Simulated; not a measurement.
# The cost of calculations on C2H9ClOSi3

C2H9ClOSi3 (SMILES [SiH3]O[SiH](Cl)[SiH]1CC1) has 16 atoms, and is taken here as neutral and with spin multiplicity 1. A run at the CCSD(T)/def2-SVP level (159 basis functions) finished in 38 s, on 4 threads of an Arm Neoverse V1. Every run below took under a minute.

Neighbour distances include: Si–Cl 2.09 Å, Si–Si 2.31 Å, Si–O 1.65 to 1.67 Å, Si–C 1.88 Å. Single points, run with an electronic-structure code. Hardware for each run: 4 threads of an Arm Neoverse V1.

| Method | Basis | Energy (hartree) | Correlation energy (hartree) | Wall time | Notes |
| --- | --- | --- | --- | --- | --- |
| MP2 | def2-TZVPP (387 functions) | −1483.48191 | −1.12846 | 14 s | 23 frozen orbitals |
| CCSD(T) | def2-SVP (159 functions) | −1482.69073 | −0.99463 | 38 s | 23 frozen orbitals |

No cost ratio is given, since the runs differ in settings.

Another geometry was used too. Neighbour distances include: Si–Cl 2.02 Å, Si–Si 2.29 Å, Si–O 1.62 Å, Si–C 1.89 Å. Single point, computed with an electronic-structure code. Settings: def2-SVP (159 functions); no search from other starts. r²SCAN-D4 took 2.9 s on 4 threads of an Arm Neoverse V1. Result: energy −1484.88757 hartree.

The CCSD(T)/def2-SVP run was launched with `dft run input.yaml --threads 4 --pin off --max-ram 7830MiB --events-out events.jsonl --progress --plain --runs-dir runs`.

Times are wall-clock times, each measured once on a host shared with other jobs, which makes it rough. The program was a development build of December 2026, and later builds may differ in speed. Unless noted, its times include a search for a lower state from other starts. Results belong to these settings; their convergence is not shown here.
